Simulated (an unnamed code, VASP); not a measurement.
# MgTiCl6: results and run times by method

The system is a crystal of composition MgTiCl6. A relaxation of cell and atoms at the r²SCAN+rVV10 level (8 atoms, 4×4×4 k mesh) took 3.5 min in the unnamed code, on 4 threads of an Intel Xeon at 2.5 GHz (Skylake/Cascade Lake).

Starting cell: 8 atoms, space group R-3m, edges of 7.627 Å, angles of 113.2°, 35.62 Å³ per atom. Relaxation of cell and atoms, run with the unnamed code. Settings: plane waves to 500 eV with PAW; a 4×4×4 k mesh; no spin polarisation. r²SCAN+rVV10 took 3.5 min on 4 threads of an Intel Xeon at 2.5 GHz (Skylake/Cascade Lake). Result: relaxed volume 31.51 Å³/atom, gap 2.19 eV.

The cell is the same as at the start above. Single point with forces, stress and fields on a grid, run with VASP 6.6.1. Settings: plane waves to 600 eV with PAW (Cl, Mg, Ti_sv); a 4×4×4 k mesh; no spin polarisation; PBEsol. Result: gap 1.90 eV, pressure 0.0 GPa, largest force 0.011 eV/Å.

The r²SCAN+rVV10 run was launched with `dft run input.yaml --threads 4 --pin off --max-ram 4608MiB --backend cpu --events-out ev --progress --plain --runs-dir out`.

Each time is the wall time of a single run on a shared host, where other jobs can slow it. The times of the unnamed code are those of a development build of December 2026. Gaps are read on the k mesh, which can miss the band edges. The results hold for the settings shown, and need not be converged.
